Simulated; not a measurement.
How long does CCSD(T) take for Si3Te2?

Si3Te2 has 5 atoms, and is taken here as neutral and with spin multiplicity 1. A run at the CCSD(T)/def2-TZVP level (211 basis functions) took 2.4 min, on 4 threads of an Arm Neoverse V2, building on an earlier run.

Neighbour distances: Si–Te 2.65 to 2.76 Å, Si–Si 2.56 Å. Single points, computed with an electronic-structure code. Settings: no search from other starts. Hardware for each run: 4 threads of an Arm Neoverse V2.

Method     Basis                      Energy (hartree)  Correlation energy (hartree)  HOMO–LUMO gap (eV)  Dipole (D)  Wall time  Notes
PBE-D4     def2-TZVP (211 functions)  −1404.19735       –                             1.89                –           2.6 s      core potential; started from an earlier run
r²SCAN-D4  def2-TZVP (211 functions)  −1404.74693       –                             2.04                0.22        7.0 s      core potential; started from an earlier run; also forces
HF         STO-3G (81 functions)      −13951.10802      –                             9.02                –           0.75 s
PBE0-D4    def2-TZVP (211 functions)  −1404.29196       –                             3.31                –           5.5 s      core potential; started from an earlier run
ωB97M-V    def2-TZVP (211 functions)  −1404.50344       –                             6.80                –           14 s       core potential; started from an earlier run
B2PLYP     def2-TZVP (211 functions)  −1403.89702       –                             –                   –           9.0 s      23 frozen orbitals; core potential; started from an earlier run
RPA@PBE    def2-TZVP (211 functions)  −1402.47196       −1.70113                      –                   –           7.0 s      23 frozen orbitals; core potential; started from an earlier run
CCSD(T)    def2-TZVP (211 functions)  −1402.10279       −1.26752                      –                   –           2.4 min    23 frozen orbitals; core potential; started from an earlier run

No ratio to PBE-D4/def2-TZVP is drawn for the higher levels, because of different settings or a start from an earlier run.

The CCSD(T)/def2-TZVP run was launched with:
    dft run in.yaml --threads 4 --pin off --events-out ev --progress --plain --max-ram 4787MiB

Times are wall-clock times, each measured once on a host shared with other jobs, which makes it rough. The times of the program are those of a development build of December 2026. Results belong to these settings; their convergence is not shown here.
